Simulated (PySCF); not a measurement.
# AlBH2O2Cl2 at 2 levels of theory: results, times and hardware

AlBH2O2Cl2 (SMILES [OH][Al]([OH])[B](Cl)Cl) has 8 atoms, and is taken here as neutral and with spin multiplicity 1. An NMR calculation at the PBE0/pcSseg-1 level (133 basis functions) needed 14 s in PySCF, on 1 thread of an AMD EPYC 7R43 (Zen 3). Every run below took under a minute.

Neighbour distances: B–Cl 1.75 Å, Al–O 1.70 Å, Al–B 2.11 Å, O–H 0.96 Å. TDDFT calculation with polarisability, run with PySCF 2.14.0 (with in-house routines). Settings: pcseg-1 (106 functions); density fitting. LC-ωPBE (6 singlets and 2 triplets; Tamm–Dancoff) took 11 s on 1 thread of an AMD EPYC 7R43 (Zen 3). Result: lowest singlet excitation 4.56 eV, HOMO–LUMO gap 10.53 eV.

The geometry is the same as above. NMR calculation with field gradients and fields on a grid, computed with PySCF 2.14.0 (with in-house routines). Settings: pcSseg-1 (133 functions); density fitting. PBE0 took 14 s on 1 thread of an AMD EPYC 7R43 (Zen 3). Result: mean H shielding 29.39 ppm, HOMO–LUMO gap 5.70 eV.

Times are wall-clock times, each measured once on a shared host, where other jobs can slow it. Results belong to these settings; their convergence is not shown here.
